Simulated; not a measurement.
# The cost of calculations on C3H9GaS

C3H9GaS has 14 atoms, and is taken here as neutral and with spin multiplicity 1. A run at the r²SCAN-D4/def2-SVP level (137 basis functions) took 6.6 s, on 2 threads of an AMD EPYC (Zen 3).

Neighbour distances include: Ga–S 2.59 Å, Ga–C 2.03 to 2.04 Å, C–S 1.87 Å, C–C 1.53 Å. Single points, computed with an electronic-structure code. Hardware for each run: 2 threads of an AMD EPYC (Zen 3).
- r²SCAN-D4 (def2-SVP, 137 functions; no search from other starts): 6.6 s; energy −2442.19549 hartree, HOMO–LUMO gap 5.17 eV
- HF (STO-3G, 51 functions): 1.1 s; energy −2411.49668 hartree

No cost ratio is given, since the runs differ in settings.

The r²SCAN-D4/def2-SVP run was launched with `dft run input.yaml --threads 2 --pin off --max-ram 5220MiB --events-out events.jsonl --progress --plain --runs-dir runs`.

Each time is the wall time of a single run on a shared host, where other jobs can slow it. The times of the program are those of a development build of December 2026. Unless noted, its times include a search for a lower state from other starts. The results hold for the settings shown, and need not be converged.
